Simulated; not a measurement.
# AgSiH3O2: results and run times by method

AgSiH3O2 (SMILES O[SiH](O)[Ag]) has 7 atoms, and is taken here as neutral and with spin multiplicity 3, which need not be its ground state. A run at the PBE0/def2-TZVPD level (190 basis functions) needed 8.7 s, on 2 threads of an Arm Neoverse V1. Every run below took under ten seconds.

Neighbour distances: Ag–Si 2.40 Å, Si–O 1.67 Å, Si–H 1.50 Å, O–H 0.96 Å. Single point, run with an electronic-structure code. Settings: def2-TZVPD (190 functions); unrestricted; core potential. PBE0 took 8.7 s on 2 threads of an Arm Neoverse V1. Result: energy −588.52979 hartree.

Another geometry was used too. Neighbour distances: Ag–Si 2.49 Å, Si–O 1.65 to 1.66 Å, Si–H 1.49 Å, O–H 0.95 to 0.96 Å. Single point, computed with an electronic-structure code. Settings: def2-SVP (92 functions); unrestricted; no search from other starts; core potential. r²SCAN-D4 took 3.6 s on 2 threads of an Arm Neoverse V1. Result: energy −588.43169 hartree.

The PBE0/def2-TZVPD run was launched with `dft run input.yaml --threads 2 --pin off --max-ram 4350MiB --events-out events.jsonl --progress --plain --runs-dir runs`.

Each time is the wall time of a single run on a host shared with other jobs, which makes it rough. The program was a development build of December 2026, and later builds may differ in speed. Unless noted, its times include a search for a lower state from other starts. Results belong to these settings; their convergence is not shown here.
